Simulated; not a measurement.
# What HF and r²SCAN cost for AlGeSiHF2

AlGeSiHF2 has 6 atoms, and is taken here as neutral and with spin multiplicity 3, which need not be its ground state. A run at the r²SCAN-D4/def2-SVP level (101 basis functions) took 4.5 s, on 1 thread of an Intel Xeon 6975P-C (Granite Rapids). Every run below took under ten seconds.

Neighbour distances include: Ge–Si 2.32 Å, Al–Ge 2.63 Å, Al–Si 2.71 Å, Al–F 1.66 to 1.67 Å. Single points, run with an electronic-structure code. Settings: unrestricted. Each one ran with 1 thread of an Intel Xeon 6975P-C (Granite Rapids).

| Method | Basis | Energy (hartree) | Wall time | Notes |
| --- | --- | --- | --- | --- |
| r²SCAN-D4 | def2-SVP (101 functions) | −2808.53469 | 4.5 s | no search from other starts |
| HF | STO-3G (47 functions) | −2772.93408 | 3.9 s |  |

No ratio is drawn from the two times, since the runs differ in settings. ⟨S²⟩ of the unrestricted determinant reaches 2.24, against 2.00 for a pure spin state.

The r²SCAN-D4/def2-SVP run was launched with `dft run input.yaml --threads 1 --pin off --max-ram 2610MiB --events-out events.jsonl --progress --plain --runs-dir runs`.

Each time is the wall time of a single run on a shared host, where other jobs can slow it. The times of the program are those of a development build of December 2026. Unless noted, its times include a search for a lower state from other starts. Results belong to these settings; their convergence is not shown here.
